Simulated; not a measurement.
# Timings for CaSn3Se4: PBE and r²SCAN

The system is a crystal of composition CaSn3Se4. A run at the r²SCAN level (8 atoms, 4×4×4 k mesh) finished in 8.5 s, on 2 threads of an Arm Neoverse V2. Every run below took under ten seconds.

Cell: 8 atoms, space group Pm-3m, edges of 6.004 Å, angles of 90°, 27.05 Å³ per atom. Single points with forces and stress, computed with an electronic-structure code. Settings: a 4×4×4 k mesh; no spin polarisation. Each run used 2 threads of an Arm Neoverse V2.

| Method | Basis | Gap (eV) | Pressure (GPa) | Wall time | Notes |
| --- | --- | --- | --- | --- | --- |
| PBE | PAW, 420 eV | none | 0.9 | 5.6 s | also bands on a path |
| r²SCAN | PAW, 500 eV | none | 0.0 | 8.5 s |  |

No ratio is drawn from the two times, since the runs differ in settings.

The r²SCAN run was launched with `dft run input.yaml --threads 2 --pin off --max-ram 3686MiB --backend cpu --events-out ev --progress --plain --runs-dir out`.

Times are wall-clock times, each measured once on a host shared with other jobs, which makes it rough. The program was a development build of December 2026, and later builds may differ in speed. Results belong to these settings; their convergence is not shown here.
